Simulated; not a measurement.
C6H14O2: results and run times by method

C6H14O2 (SMILES CCOCCOCC) has 22 atoms, and is taken here as neutral and with spin multiplicity 1. A run at the CCSD(T)/cc-pVDZ level (174 basis functions) needed 20 s, on 4 threads of an Arm Neoverse V1.

Neighbour distances: C–O 1.41 to 1.42 Å, C–C 1.51 Å, C–H 1.09 to 1.10 Å. Single points, run with an electronic-structure code. Each one ran with 4 threads of an Arm Neoverse V1.

Method     Basis                    Energy (hartree)  Wall time  Notes
PBE-D4     def2-TZVPP               −387.16241        7.3 s      also forces
r²SCAN-D4  def2-TZVPP               −387.42324        13 s       also forces
B3LYP-D4   def2-TZVPP               −387.68299        17 s       also forces
PBE0-D4    def2-TZVPP               −387.20305        17 s       also forces
ωB97M-V    def2-TZVPP               −387.46156        37 s       also forces
B2PLYP     def2-TZVPP               −387.31761        23 s
MP2        cc-pVTZ (428 functions)  −386.72410        16 s
CCSD(T)    cc-pVDZ (174 functions)  −386.44056        20 s

On like hardware and at like settings, r²SCAN-D4/def2-TZVPP took about 1.8 times as long as PBE-D4/def2-TZVPP, and ωB97M-V/def2-TZVPP about 5.0 times. No ratio to PBE-D4/def2-TZVPP is drawn for B2PLYP/def2-TZVPP, MP2/cc-pVTZ or CCSD(T)/cc-pVDZ, since the runs differ in settings.

The CCSD(T)/cc-pVDZ run was launched with:
    dft run input.yaml --threads 4 --pin off --max-ram 11264MiB --backend cpu --events-out ev --progress --plain --runs-dir out

Each time is the wall time of a single run on a shared host, where other jobs can slow it. The times of the program are those of a development build of December 2026. Unless noted, its times include a search for a lower state from other starts. Results belong to these settings; their convergence is not shown here.
